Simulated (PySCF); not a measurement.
# The cost of calculations on C10H24O2Si

C10H24O2Si (SMILES CC[Si](CC)(OC(C)C)OC(C)C) has 37 atoms, and is taken here as neutral and with spin multiplicity 1. An NMR calculation at the PBE0/pcSseg-1 level (348 basis functions) took 2.1 min in PySCF, on 2 threads of an AMD EPYC 7R43 (Zen 3). Every run below took under five minutes.

Neighbour distances include: Si–O 1.67 Å, Si–C 1.87 Å, C–O 1.41 to 1.42 Å, C–C 1.52 to 1.53 Å. NMR calculations, computed with PySCF 2.14.0 (with in-house routines). Settings: pcSseg-1 (348 functions); density fitting. Each one ran with 2 threads of an AMD EPYC 7R43 (Zen 3).

| Method | Mean C shielding (ppm) | Mean H shielding (ppm) | HOMO–LUMO gap (eV) | Wall time | Notes |
| --- | --- | --- | --- | --- | --- |
| KT2 | 153.7 | 29.82 | 6.15 | 2.0 min |  |
| PBE0 | 156.3 | 29.98 | 8.41 | 2.1 min | also fields on a grid |

No cost ratio is given, since the runs differ in settings.

Times are wall-clock times, each measured once on a shared host, where other jobs can slow it. Results belong to these settings; their convergence is not shown here.
